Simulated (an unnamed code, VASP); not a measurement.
KTlS2: PBEsol and r²SCAN

The system is a crystal of composition KTlS2. A relaxation of cell and atoms at the r²SCAN+rVV10 level (8 atoms, 6×6×2 k mesh) finished in 40 min in VASP, with 1 MPI rank on an AMD EPYC (Zen 5).

Starting cell: 8 atoms, space group P6_3/mmc, edges of 3.973, 3.973 and 14.561 Å, angles of 90°, 90° and 120°, 24.88 Å³ per atom. Relaxation of cell and atoms, computed with VASP 6.6.1. Settings: plane waves to 550 eV with PAW (K_sv, S, Tl_d); a 6×6×2 k mesh; no spin polarisation. r²SCAN+rVV10 took 40 min with 1 MPI rank on an AMD EPYC (Zen 5). Result: relaxed volume 25.10 Å³/atom, gap 1.27 eV.

The time of r²SCAN+rVV10 includes a first relaxation with PBE, which took 6.6 min.

Starting cell: 8 atoms, space group P6_3/mmc, edges of 4.203, 4.203 and 16.520 Å, angles of 90°, 90° and 120°, 31.60 Å³ per atom. Relaxation of cell and atoms, computed with the unnamed code. Settings: plane waves to 420 eV with PAW; a 6×6×2 k mesh; no spin polarisation; PBEsol. Result: relaxed volume 24.88 Å³/atom, gap 0.93 eV.

Each step of the r²SCAN+rVV10 run was launched with:
    mpirun -np 1 vasp_std > vasp.out

Times are wall-clock times, each measured once on a host shared with other jobs, which makes it rough. Gaps are read on the k mesh, which can miss the band edges. The results hold for the settings shown, and need not be converged.
